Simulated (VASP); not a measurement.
# HoO: results and run times by method

The system is a crystal of composition HoO. A run at the r²SCAN+U level (2 atoms, 7×7×7 k mesh) needed 3.7 min in VASP, with 1 MPI rank on an Intel Xeon.

Cell: 2 atoms, space group Pm-3m, edges of 2.757 Å, angles of 90°, 10.48 Å³ per atom. Single points, run with VASP 6.6.1. Settings: a 7×7×7 k mesh. Each one ran with 1 MPI rank on an Intel Xeon.

| Method | Basis | Gap (eV) | Pressure (GPa) | Net moment (μB) | Wall time | Notes |
| --- | --- | --- | --- | --- | --- | --- |
| PBE+U | PAW (Ho, O), 600 eV | none | 48.9 | – | 12 s | U = 7 eV on Ho; no spin polarisation |
| r²SCAN+U | PAW (Ho, O), 800 eV | none | 52.5 | 3.13 | 3.7 min | U = 5 eV on Ho; spin-polarised; also populations |

No ratio is drawn from the two times, since the runs differ in settings. The time of r²SCAN+U includes a first step with PBE, which took 1.7 min.

Each step of the r²SCAN+U run was launched with `mpirun -np 1 vasp_std > vasp.out`.

Each time is the wall time of a single run on a shared host, where other jobs can slow it. Some runs may not have reached the lowest state. The results hold for the settings shown, and need not be converged.
